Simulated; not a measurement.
Timings for C11H11Cl2NRu: PBE, RPA@PBE and more

C11H11Cl2NRu has 26 atoms, and is taken here as neutral and with spin multiplicity 3, which need not be its ground state. A run at the RPA@PBE/def2-TZVP level (552 basis functions) took 11 s, on one NVIDIA H100 GPU and 2 threads of an AMD EPYC 7R13 (Zen 3), building on an earlier run. Every run below took under a minute.

Neighbour distances include: Ru–Cl 2.34 to 2.40 Å, Ru–N 2.05 Å, Ru–C 2.14 to 2.76 Å, C–N 1.36 Å. Single points, run with an electronic-structure code. Settings: def2-TZVP (552 functions); unrestricted; no search from other starts; core potential; started from an earlier run. Hardware for each run: one NVIDIA H100 GPU and 2 threads of an AMD EPYC 7R13 (Zen 3).

Method     Energy (hartree)  Correlation energy (hartree)  Wall time  Notes
PBE-D4     −1495.21129       –                             6.5 s      density fitting
r²SCAN-D4  −1495.85448       –                             10 s       density fitting
B3LYP-D4   −1496.24070       –                             6.5 s      density fitting
LC-ωPBE    −1495.51157       –                             8.0 s      density fitting
PBE0-D4    −1495.26316       –                             6.0 s      density fitting
B2PLYP     −1495.30036       –                             12 s       22 frozen orbitals; density fitting
MP2        −1493.49174       −2.74260                      10 s       22 frozen orbitals
RPA@PBE    −1494.90840       −4.38648                      11 s       22 frozen orbitals

No ratio to PBE-D4 is drawn for the higher levels, because of different settings or a start from an earlier run. ⟨S²⟩ of the unrestricted determinant reaches 2.86, against 2.00 for a pure spin state.

The RPA@PBE run was launched with:
    dft run in.yaml --threads 2 --pin off --events-out ev --progress --plain --max-ram 32768MiB --backend cuda --devices 0, --max-vram 18GiB

Each time is the wall time of a single run on a host shared with other jobs, which makes it rough. Other jobs may have used the GPU too. The program was a development build of December 2026, and later builds may differ in speed. Results belong to these settings; their convergence is not shown here.
